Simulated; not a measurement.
# How long does r²SCAN take for Ge7S6?

Ge7S6 has 13 atoms, and is taken here with a charge of −1 and with spin multiplicity 2. A geometry optimisation at the r²SCAN-D4/def2-SVP level (332 basis functions) finished in 23 min, on 4 threads of an Arm Neoverse N1.

Neighbour distances at the start: Ge–Ge 2.55 to 2.74 Å, Ge–S 2.14 to 2.64 Å. Geometry optimisation, run with an electronic-structure code. Settings: def2-SVP (332 functions); unrestricted; no search from other starts. r²SCAN-D4 took 23 min on 4 threads of an Arm Neoverse N1. Result: energy −16925.96892 hartree.

The geometry is the same as at the start above. Single point, computed with an electronic-structure code. Settings: def2-SVP (332 functions); unrestricted; no search from other starts. PBE-D4 took 66 s on 4 threads of an Arm Neoverse N1. Result: energy −16922.96759 hartree.

The highest filled level lies above zero in at least one run, where the extra charge is then held only by the finite basis.

The r²SCAN-D4 run was launched with `dft run in.yaml --threads 4 --pin off --events-out ev --progress --plain --max-ram 6963MiB`.

Times are wall-clock times, each measured once on a host shared with other jobs, which makes it rough. The program was a development build of December 2026, and later builds may differ in speed. The results hold for the settings shown, and need not be converged.
